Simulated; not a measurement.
# The cost of calculations on GePH5O2

GePH5O2 (SMILES O[P](O)[GeH3]) has 9 atoms, and is taken here as neutral and with spin multiplicity 1. A geometry optimisation at the BHLYP-D4/def2-SVP level (103 basis functions) finished in 38 s, on 2 threads of an Arm Neoverse V2. Every run below took under five minutes.

Neighbour distances at the start: Ge–P 2.23 Å, P–O 1.68 to 1.71 Å, Ge–H 1.53 to 1.60 Å, O–H 0.99 to 1.05 Å. Geometry optimisation, run with an electronic-structure code. Settings: def2-SVP (103 functions). BHLYP-D4 took 38 s on 2 threads of an Arm Neoverse V2. Result: energy −2571.24676 hartree, dipole 1.05 D.

Neighbour distances at the start: Ge–P 2.36 Å, P–O 1.68 to 1.70 Å, Ge–H 1.55 to 1.56 Å, O–H 0.98 Å. Geometry optimisation, computed with an electronic-structure code. Settings: def2-SVP (103 functions). r²SCAN0-D4 took 74 s on 1 thread of an Arm Neoverse V2. Result: energy −2571.18936 hartree, dipole 1.09 D.

The BHLYP-D4 run was launched with `dft run input.yaml --threads 2 --pin off --max-ram 3072MiB --backend cpu --events-out ev --progress --plain --runs-dir out`.

Times are wall-clock times, each measured once on a host shared with other jobs, which makes it rough. The times of the program are those of a development build of December 2026. Unless noted, its times include a search for a lower state from other starts. The results hold for the settings shown, and need not be converged.
